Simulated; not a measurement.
# Timings for C3H2FO: r²SCAN, CCSD(T) and more

C3H2FO (SMILES [O-]C1=CC1F) has 7 atoms, and is taken here with a charge of −1 and with spin multiplicity 1. A run at the CCSD(T)/def2-SVPD level (122 basis functions) finished in 27 s, on 2 threads of an Intel Xeon at 2.5 GHz (Skylake/Cascade Lake). Every run below took under a minute.

Neighbour distances: C–F 1.47 Å, C–O 1.24 Å, C–C 1.35 to 1.49 Å, C–H 1.09 to 1.10 Å. Single points, computed with an electronic-structure code. Each one ran with 2 threads of an Intel Xeon at 2.5 GHz (Skylake/Cascade Lake).

| Method | Basis | Energy (hartree) | Correlation energy (hartree) | Wall time | Notes |
| --- | --- | --- | --- | --- | --- |
| MP2 | def2-TZVPPD (225 functions) | −290.08587 | −0.97898 | 10 s | 5 frozen orbitals |
| CCSD(T) | def2-SVPD (122 functions) | −289.63368 | −0.85437 | 27 s | 5 frozen orbitals |

No ratio is drawn from the two times, since the runs differ in settings.

Another geometry was used too. Neighbour distances: C–F 1.48 Å, C–O 1.24 Å, C–C 1.34 to 1.50 Å, C–H 1.07 to 1.09 Å. Single point, run with an electronic-structure code. Settings: def2-SVPD (122 functions); no search from other starts. r²SCAN-D4 took 3.6 s on 2 threads of an Intel Xeon at 2.5 GHz (Skylake/Cascade Lake). Result: energy −290.20114 hartree, HOMO–LUMO gap 4.94 eV.

The highest filled level lies above zero in at least one run, where the extra charge is then held only by the finite basis.

The CCSD(T)/def2-SVPD run was launched with `dft run input.yaml --threads 2 --pin off --max-ram 4350MiB --events-out events.jsonl --progress --plain --runs-dir runs`.

Times are wall-clock times, each measured once on a shared host, where other jobs can slow it. The program was a development build of December 2026, and later builds may differ in speed. Unless noted, its times include a search for a lower state from other starts. Results belong to these settings; their convergence is not shown here.
